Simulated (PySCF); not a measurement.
# What BP86 and PBE0 cost for C8H8O

C8H8O (SMILES Oc1cccc2c1CC2) has 17 atoms, and is taken here as neutral and with spin multiplicity 1. A TDDFT calculation at the PBE0/def2-SVPD level (247 basis functions) finished in 52 s in PySCF, on 1 thread of an Arm Neoverse V1. Every run below took under a minute.

Neighbour distances: C–O 1.36 Å, C–C 1.37 to 1.55 Å, O–H 0.96 Å, C–H 1.08 to 1.09 Å. TDDFT calculations with polarisability, computed with PySCF 2.14.0 (with in-house routines). Settings: density fitting. Hardware for each run: 1 thread of an Arm Neoverse V1.

| Method | Basis | Lowest singlet excitation (eV) | HOMO–LUMO gap (eV) | Wall time | Notes |
| --- | --- | --- | --- | --- | --- |
| BP86 | ANO-RCC-VDZP (166 functions) | 5.04 | 4.71 | 23 s | 1 singlet and 2 triplets; continuum solvent, water |
| PBE0 | def2-SVPD (247 functions) | 5.28 | 6.53 | 52 s | 6 singlets and 2 triplets |

No cost ratio is given, since the runs differ in settings.

Each time is the wall time of a single run on a host shared with other jobs, which makes it rough. Results belong to these settings; their convergence is not shown here.
